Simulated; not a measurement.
# How long does CCSD(T) take for CH2STe?

CH2STe has 5 atoms, and is taken here as neutral and with spin multiplicity 1. A run at the CCSD(T)/def2-TZVPP level (151 basis functions) finished in 36 s, on 2 threads of an Arm Neoverse V2.

Neighbour distances include: Te–S 2.39 Å, C–Te 2.22 Å, C–S 1.77 Å, S–H 1.37 Å. Single points, run with an electronic-structure code. Settings: def2-TZVPP (151 functions); core potential. Each run used 2 threads of an Arm Neoverse V2.
- PBE-D4: 1.9 s; energy −705.22618 hartree
- r²SCAN-D4: 4.1 s; energy −705.49787 hartree
- B3LYP-D4: 2.4 s; energy −705.55531 hartree
- PBE0-D4: 2.2 s; energy −705.27016 hartree, HOMO–LUMO gap 2.95 eV
- ωB97M-V: 8.5 s; energy −705.36923 hartree
- CCSD(T) (10 frozen orbitals): 36 s; energy −704.29940 hartree, correlation energy −0.83836 hartree

At the same numerical settings on the same kind of machine, r²SCAN-D4 took about 2.1 times as long as PBE-D4, ωB97M-V about 4.5 times and CCSD(T) about 19 times.

The CCSD(T) run was launched with `dft run in.yaml --threads 2 --pin off --events-out ev --progress --plain --max-ram 4352MiB`.

Times are wall-clock times, each measured once on a shared host, where other jobs can slow it. The times of the program are those of a development build of December 2026. Unless noted, its times include a search for a lower state from other starts. The results hold for the settings shown, and need not be converged.
